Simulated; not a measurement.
# How long does r²SCAN take for BSi2H6?

BSi2H6 (SMILES [BH3-][SiH2][SiH]) has 9 atoms, and is taken here with a charge of −1 and with spin multiplicity 1. A run at the r²SCAN-D4/def2-SVPD level (116 basis functions) took 1.1 s, on 2 threads of an Intel Xeon 6975P-C (Granite Rapids).

Neighbour distances: Si–Si 2.25 Å, B–Si 1.99 Å, Si–H 1.51 to 1.52 Å, B–H 1.22 to 1.23 Å. Single points, computed with an electronic-structure code. Hardware for each run: 2 threads of an Intel Xeon 6975P-C (Granite Rapids).
- r²SCAN-D4 (def2-SVPD, 116 functions; no search from other starts): 1.1 s; energy −607.12973 hartree, HOMO–LUMO gap 1.38 eV
- HF (STO-3G, 29 functions): 0.10 s; energy −598.87296 hartree

No ratio is drawn from the two times, since the runs differ in settings.

The r²SCAN-D4/def2-SVPD run was launched with `dft run input.yaml --threads 2 --pin off --max-ram 4350MiB --events-out events.jsonl --progress --plain --runs-dir runs`.

Each time is the wall time of a single run on a shared host, where other jobs can slow it. The times of the program are those of a development build of December 2026. Unless noted, its times include a search for a lower state from other starts. Results belong to these settings; their convergence is not shown here.
